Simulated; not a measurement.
# The cost of calculations on C4H12O2S2Zr

C4H12O2S2Zr has 21 atoms, and is taken here as neutral and with spin multiplicity 3, which need not be its ground state. A run at the PBE0-D4/def2-TZVP level (372 basis functions) finished in 28 s, on 4 threads of an AMD EPYC 9R45 (Zen 5). Every run below took under a minute.

Neighbour distances include: Zr–S 2.45 to 2.47 Å, Zr–O 1.92 to 1.93 Å, C–S 1.85 Å, C–O 1.40 Å. Single points, computed with an electronic-structure code. Settings: def2-TZVP (372 functions); unrestricted; no search from other starts; core potential. Each one ran with 4 threads of an AMD EPYC 9R45 (Zen 5).

| Method | Energy (hartree) | Wall time | Notes |
| --- | --- | --- | --- |
| PBE-D4 | −1153.07059 | 6.5 s | started from an earlier run |
| r²SCAN-D4 | −1153.55901 | 11 s | started from an earlier run |
| PBE0-D4 | −1153.11581 | 28 s |  |

No ratio to PBE-D4 is drawn for r²SCAN-D4 or PBE0-D4, because of different settings or a start from an earlier run.

The PBE0-D4 run was launched with `dft run in.yaml --threads 4 --pin off --events-out ev --progress --plain --max-ram 6963MiB`.

Times are wall-clock times, each measured once on a host shared with other jobs, which makes it rough. The times of the program are those of a development build of December 2026. Results belong to these settings; their convergence is not shown here.
